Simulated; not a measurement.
How long does CCSD(T) take for MgO2?

MgO2 has 3 atoms, and is taken here with a charge of −1 and with spin multiplicity 2. A run at the CCSD(T)/def2-TZVPPD level (115 basis functions) took 11 s, on 4 threads of an Arm Neoverse V1, building on an earlier run. Every run below took under a minute.

Neighbour distances: Mg–O 1.87 Å, O–O 1.57 Å. Single points, run with an electronic-structure code. Settings: unrestricted; no search from other starts; started from an earlier run. Each one ran with 4 threads of an Arm Neoverse V1.

Method     Basis                        Energy (hartree)  Correlation energy (hartree)  Wall time  Notes
PBE-D4     def2-TZVPD (115 functions)   −350.27026        –                             4.2 s      also forces
r²SCAN-D4  def2-TZVPD (115 functions)   −350.43887        –                             3.8 s
LC-ωPBE    def2-TZVPD (115 functions)   −350.36160        –                             1.6 s
PBE0-D4    def2-TZVPD (115 functions)   −350.26507        –                             1.1 s
B2PLYP     def2-TZVPD (115 functions)   −350.37917        –                             1.7 s      3 frozen orbitals
CCSD(T)    def2-TZVPPD (115 functions)  −350.02350        −0.71803                      11 s       3 frozen orbitals

No ratio to PBE-D4/def2-TZVPD is drawn for the higher levels, since the runs differ in settings. The highest filled level lies above zero in at least one run, where the extra charge is then held only by the finite basis. ⟨S²⟩ of the unrestricted determinant reaches 0.96, against 0.75 for a pure spin state.

The CCSD(T)/def2-TZVPPD run was launched with:
    dft run in.yaml --threads 4 --pin off --events-out ev --progress --plain --max-ram 3916MiB

Each time is the wall time of a single run on a host shared with other jobs, which makes it rough. The times of the program are those of a development build of December 2026. Results belong to these settings; their convergence is not shown here.
